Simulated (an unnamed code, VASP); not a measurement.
# How long does r²SCAN take for HfTl2Sb2?

The system is a crystal of composition HfTl2Sb2. A relaxation of cell and atoms at the r²SCAN+rVV10 level (10 atoms, 6×6×6 k mesh) took 3.0 min in the unnamed code, on 4 threads of an Arm Neoverse V1.

Starting cell: 10 atoms, space group I4_1/amd, edges of 8.943 Å, angles of 141.9°, 141.9° and 54.9°, 26.99 Å³ per atom. Relaxation of cell and atoms, computed with the unnamed code. Settings: plane waves to 500 eV with PAW; a 6×6×6 k mesh; no spin polarisation. r²SCAN+rVV10 took 3.0 min on 4 threads of an Arm Neoverse V1. Result: relaxed volume 27.79 Å³/atom, no gap.

The cell is the same as at the start above. Single point with forces and stress, computed with VASP 6.6.1. Settings: plane waves to 500 eV with PAW (Hf_pv, Sb, Tl_d); a 4×4×4 k mesh; no spin polarisation; PBEsol. Result: no gap, pressure −0.1 GPa.

A busy host probably lengthened the run of PBEsol.

The r²SCAN+rVV10 run was launched with `dft run input.yaml --threads 4 --pin off --max-ram 4608MiB --backend cpu --events-out ev --progress --plain --runs-dir out`.

Times are wall-clock times, each measured once on a shared host, where other jobs can slow it. The unnamed code was a development build of December 2026, and later builds may differ in speed. The results hold for the settings shown, and need not be converged.
